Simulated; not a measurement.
# The cost of calculations on SnSiH4O

SnSiH4O (SMILES [O]1[SiH2][SnH2]1) has 7 atoms, and is taken here as neutral and with spin multiplicity 1. A run at the CCSD(T)/def2-TZVPP level (179 basis functions) took 2.3 min, on 2 threads of an AMD EPYC.

Neighbour distances include: Sn–Si 2.45 Å, Sn–O 2.14 Å, Si–O 1.62 Å, Sn–H 1.71 Å. Single points, run with an electronic-structure code. Settings: core potential. Each one ran with 2 threads of an AMD EPYC.

| Method | Basis | Energy (hartree) | Correlation energy (hartree) | HOMO–LUMO gap (eV) | Dipole (D) | Wall time | Notes |
| --- | --- | --- | --- | --- | --- | --- | --- |
| BLYP-D4 | def2-TZVPP (179 functions) | −581.40215 | – | 3.28 | – | 7.6 s |  |
| revPBE-D4 | def2-TZVPP (179 functions) | −581.43627 | – | 3.35 | – | 6.0 s |  |
| B97M-V | def2-TZVPP (179 functions) | −581.36860 | – | 3.63 | – | 19 s |  |
| r²SCAN-D4 | def2-TZVPP (179 functions) | −581.48043 | – | 3.70 | 1.90 | 13 s | also forces |
| HSE06-D4 | def2-TZVPP (179 functions) | −581.25129 | – | 4.30 | – | 12 s |  |
| PBE0-D4 | def2-TZVPP (179 functions) | −581.26331 | – | 5.05 | – | 9.5 s |  |
| r²SCANh-D4 | def2-TZVPP (179 functions) | −581.46072 | – | 4.34 | – | 13 s |  |
| PBE-QIDH | def2-TZVPP (179 functions) | −580.96594 | – | – | – | 19 s | 10 frozen orbitals |
| MP2 | def2-QZVPP (329 functions) | −580.45503 | −0.93253 | – | – | 45 s | 10 frozen orbitals |
| RPA@PBE | def2-TZVPP (179 functions) | −580.53170 | −1.08133 | – | – | 19 s | 10 frozen orbitals |
| CCSD(T) | def2-TZVPP (179 functions) | −580.24015 | −0.73302 | – | – | 2.3 min | 10 frozen orbitals |

On like hardware and at like settings, PBE-QIDH/def2-TZVPP took about 2.5 times as long as BLYP-D4/def2-TZVPP, RPA@PBE/def2-TZVPP about 2.5 times and CCSD(T)/def2-TZVPP about 18 times. No ratio to BLYP-D4/def2-TZVPP is drawn for r²SCAN-D4/def2-TZVPP or MP2/def2-QZVPP, since the runs differ in settings.

The CCSD(T)/def2-TZVPP run was launched with `dft run in.yaml --threads 2 --pin off --events-out ev --progress --plain --max-ram 4352MiB`.

Each time is the wall time of a single run on a host shared with other jobs, which makes it rough. The program was a development build of December 2026, and later builds may differ in speed. Unless noted, its times include a search for a lower state from other starts. Results belong to these settings; their convergence is not shown here.
